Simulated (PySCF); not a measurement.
# How long does HSE06 take for C5H11ClO2?

C5H11ClO2 (SMILES CCOCC(O)CCl) has 19 atoms, and is taken here as neutral and with spin multiplicity 1. An NMR calculation at the HSE06/pcSseg-1 level (198 basis functions) needed 66 s in PySCF, on 1 thread of an Arm Neoverse V1. Every run below took under five minutes.

Neighbour distances include: C–Cl 1.77 Å, C–O 1.41 Å, C–C 1.52 to 1.53 Å, O–H 0.97 Å. NMR calculations, run with PySCF 2.14.0 (with in-house routines). Settings: density fitting. Each run used 1 thread of an Arm Neoverse V1.
- HSE06 (pcSseg-1, 198 functions): 66 s; mean C shielding 127.3 ppm, mean H shielding 28.80 ppm, HOMO–LUMO gap 7.93 eV
- PBE0 (3-21G, 98 functions): 11 s; mean C shielding 157.6 ppm, mean H shielding 30.32 ppm, HOMO–LUMO gap 8.71 eV

No ratio is drawn from the two times, since the runs differ in settings.

Each time is the wall time of a single run on a shared host, where other jobs can slow it. The results hold for the settings shown, and need not be converged.
